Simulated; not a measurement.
# What PBE and r²SCAN cost for PtAsS

The system is a crystal of composition PtAsS. A run at the r²SCAN level (12 atoms, 4×4×4 k mesh) took 73 s, on 4 threads of an Arm Neoverse N1. Every run below took under five minutes.

Cell: 12 atoms, space group P2_13, edges of 6.018 Å, angles of 90°, 18.17 Å³ per atom. Single points with forces, stress, Bader charges and fields on a grid, computed with an electronic-structure code. Settings: plane waves to 500 eV with PAW; a 4×4×4 k mesh; no spin polarisation. Each run used 4 threads of an Arm Neoverse N1.
- PBE: 64 s; no gap, pressure 0.5 GPa, largest force 0.107 eV/Å
- r²SCAN: 73 s; no gap, pressure −2.3 GPa, largest force 0.153 eV/Å

No cost ratio is given, since the runs differ in settings.

The r²SCAN run was launched with `dft run input.yaml --threads 4 --pin off --max-ram 8192MiB --backend cpu --events-out ev --progress --plain --runs-dir out`.

Times are wall-clock times, each measured once on a host shared with other jobs, which makes it rough. The times of the program are those of a development build of December 2026. The results hold for the settings shown, and need not be converged.
